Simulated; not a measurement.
# How long does HSE06 take for Ca31TaO32?

The system is a supercell of composition Ca31TaO32 with a charge of +1 per cell. A run at the HSE06 level (64 atoms, 1×1×1 k mesh) needed 55 s, on one NVIDIA H100 GPU and 2 threads of an AMD EPYC 7R13 (Zen 3).

Cell: 64 atoms, edges of 9.535 Å, angles of 90°, 13.55 Å³ per atom. Single points with forces, populations and analysis of states, computed with an electronic-structure code. Settings: spin-polarised. Each run used one NVIDIA H100 GPU and 2 threads of an AMD EPYC 7R13 (Zen 3).
- PBE (plane waves to 420 eV with PAW; 1×1×1 shifted mesh; symmetry off): 7.4 s; gap 0.27 eV, largest force 0.226 eV/Å, net moment 2.00 μB
- PBEsol (plane waves to 420 eV with PAW; 1×1×1 mesh): 6.4 s; gap 0.19 eV, largest force 0.547 eV/Å, net moment 2.00 μB
- r²SCAN (plane waves to 500 eV with PAW; 1×1×1 shifted mesh; symmetry off): 15 s; gap 0.53 eV, largest force 0.425 eV/Å, net moment 2.00 μB
- HSE06 (plane waves to 420 eV with PAW; 1×1×1 mesh): 55 s; gap 1.07 eV, largest force 0.179 eV/Å, net moment 2.00 μB

No ratio to PBE is drawn for r²SCAN or HSE06, since the runs differ in settings. From PBEsol to HSE06 the gap goes from 0.19 to 1.07 eV.

The HSE06 run was launched with `dft run in.yaml --threads 2 --pin off --max-ram 20900MiB --runs-dir r --events-out ev --progress --plain --backend cuda --devices 0, --max-vram 18GiB`.

Each time is the wall time of a single run on a host shared with other jobs, which makes it rough. Other jobs may have used the GPU too. The program was a development build of December 2026, and later builds may differ in speed. With spin, its times can include a search for a lower state. Gaps lie between the cell's highest filled and lowest empty level on the k mesh. Results belong to these settings; their convergence is not shown here.
